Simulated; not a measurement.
# What r²SCAN and CCSD(T) cost for NaBNH3O

NaBNH3O has 7 atoms, and is taken here as neutral and with spin multiplicity 1. A run at the CCSD(T)/def2-TZVP level (143 basis functions) needed 66 s, on 1 thread of an AMD EPYC (Zen 3). Every run below took under five minutes.

Neighbour distances include: Na–O 2.21 Å, Na–N 2.15 Å, Na–B 2.57 Å, B–O 1.45 Å. Single points, computed with an electronic-structure code. Each one ran with 1 thread of an AMD EPYC (Zen 3).

| Method | Basis | Energy (hartree) | Correlation energy (hartree) | HOMO–LUMO gap (eV) | Dipole (D) | Wall time | Notes |
| --- | --- | --- | --- | --- | --- | --- | --- |
| PBE0 | def2-TZVPD (176 functions) | −318.81267 | – | 4.75 | 5.75 | 9.6 s | also forces |
| CCSD(T) | def2-TZVP (143 functions) | −318.53567 | −0.77186 | – | – | 66 s | 4 frozen orbitals |

No ratio is drawn from the two times, since the runs differ in settings.

Another geometry was used too. Neighbour distances include: Na–O 2.08 Å, Na–N 2.06 Å, Na–B 2.43 Å, B–O 1.45 Å. Single point, computed with an electronic-structure code. Settings: def2-SVP (72 functions); no search from other starts. r²SCAN-D4 took 4.8 s on 1 thread of an AMD EPYC (Zen 3). Result: energy −318.73339 hartree.

The CCSD(T)/def2-TZVP run was launched with `dft run input.yaml --threads 1 --pin off --max-ram 2610MiB --events-out events.jsonl --progress --plain --runs-dir runs`.

Times are wall-clock times, each measured once on a host shared with other jobs, which makes it rough. The times of the program are those of a development build of December 2026. Unless noted, its times include a search for a lower state from other starts. Results belong to these settings; their convergence is not shown here.
